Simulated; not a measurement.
# The cost of calculations on Zr5O10

The system is a slab of composition Zr5O10. A run at the HSE06 level (15 atoms, 6×6×1 k mesh) finished in 81 s, on 4 threads of an Intel Xeon Platinum 8488C (Sapphire Rapids). Every run below took under five minutes.

Cell: 15 atoms, edges of 3.617, 3.617 and 27.291 Å, angles of 90°, 90° and 120°. Single points, run with an electronic-structure code. Settings: plane waves to 420 eV with PAW (an earlier set); no spin polarisation. Each run used 4 threads of an Intel Xeon Platinum 8488C (Sapphire Rapids).

| Method | k mesh | Gap (eV) | Largest force (eV/Å) | Wall time | Notes |
| --- | --- | --- | --- | --- | --- |
| PBE | 15×15×1 | 3.49 | 0.008 | 24 s | also forces and fields on a grid |
| HSE06 | 6×6×1 | 5.08 | – | 81 s |  |

No ratio is drawn from the two times, since the runs differ in settings.

Another structure of this composition, at the start: 15 atoms, edges of 3.599, 5.089 and 21.197 Å, angles of 90°. Relaxation of the atoms, run with an electronic-structure code. Settings: plane waves to 500 eV with PAW (an earlier set); an 8×6×1 k mesh; no spin polarisation. r²SCAN took 3.5 min on 4 threads of an Arm Neoverse V2. Result: gap 3.22 eV.

The HSE06 run was launched with `dft run input.yaml --threads 4 --pin off --max-ram 12288MiB --backend cpu --events-out ev --progress --plain --runs-dir out`.

Times are wall-clock times, each measured once on a host shared with other jobs, which makes it rough. The program was a development build of December 2026, and later builds may differ in speed. Gaps lie between the cell's highest filled and lowest empty level on the k mesh. Results belong to these settings; their convergence is not shown here.
